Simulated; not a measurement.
# How long does r²SCAN take for C2H5AlCaO?

C2H5AlCaO has 10 atoms, and is taken here as neutral and with spin multiplicity 1. A run at the r²SCAN-D4/def2-SVP level (109 basis functions) needed 2.6 s, on 2 threads of an Arm Neoverse V2. Every run below took under ten seconds.

Neighbour distances include: Ca–Al 3.02 Å, Ca–O 2.00 Å, Ca–C 2.36 to 2.60 Å, Al–O 1.78 Å. Single points, run with an electronic-structure code. Each one ran with 2 threads of an Arm Neoverse V2.

| Method | Basis | Energy (hartree) | Wall time | Notes |
| --- | --- | --- | --- | --- |
| r²SCAN-D4 | def2-SVP (109 functions) | −1074.00115 | 2.6 s | no search from other starts |
| HF | STO-3G (42 functions) | −1060.42347 | 0.20 s |  |

No cost ratio is given, since the runs differ in settings.

The r²SCAN-D4/def2-SVP run was launched with `dft run input.yaml --threads 2 --pin off --max-ram 4350MiB --events-out events.jsonl --progress --plain --runs-dir runs`.

Each time is the wall time of a single run on a host shared with other jobs, which makes it rough. The times of the program are those of a development build of December 2026. Unless noted, its times include a search for a lower state from other starts. The results hold for the settings shown, and need not be converged.
